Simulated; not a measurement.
# What PBE and HSE06 cost for C30P

The system is a supercell of composition C30P with a charge of +1 per cell. A run at the HSE06 level (31 atoms, 1×1×1 shifted k mesh) needed 18 s, on 8 threads of an Arm Neoverse V1, building on an earlier run. Every run below took under a minute.

Cell: 31 atoms, edges of 6.186 Å, angles of 109.5°, 5.88 Å³ per atom. Single points with forces, computed with an electronic-structure code. Settings: a 1×1×1 shifted k mesh; spin-polarised; total moment held. Each one ran with 8 threads of an Arm Neoverse V1.

| Method | Basis | Gap (eV) | Largest force (eV/Å) | Net moment (μB) | Wall time | Notes |
| --- | --- | --- | --- | --- | --- | --- |
| PBE | PAW (an earlier set), 550 eV | 0.54 | 0.018 | 2.00 | 2.5 s |  |
| r²SCAN | PAW (an earlier set), 500 eV | 0.89 | 0.286 | 2.00 | 4.3 s |  |
| HSE06 | PAW (an earlier set), 420 eV | – | 0.322 | – | 18 s | started from an earlier run; also populations, field gradients and analysis of states |

No ratio to PBE is drawn for r²SCAN or HSE06, since the runs differ in settings. At one k point in this cell, the results of HSE06 may be off.

The HSE06 run was launched with `dft run input.yaml --threads 8 --pin off --max-ram 18841MiB --backend cpu --events-out ev --progress --plain --runs-dir out`.

Times are wall-clock times, each measured once on a shared host, where other jobs can slow it. The program was a development build of December 2026, and later builds may differ in speed. With spin, its times can include a search for a lower state. Gaps lie between the cell's highest filled and lowest empty level on the k mesh. The 1×1×1 mesh is coarse, and a denser one would cost more. The results hold for the settings shown, and need not be converged.
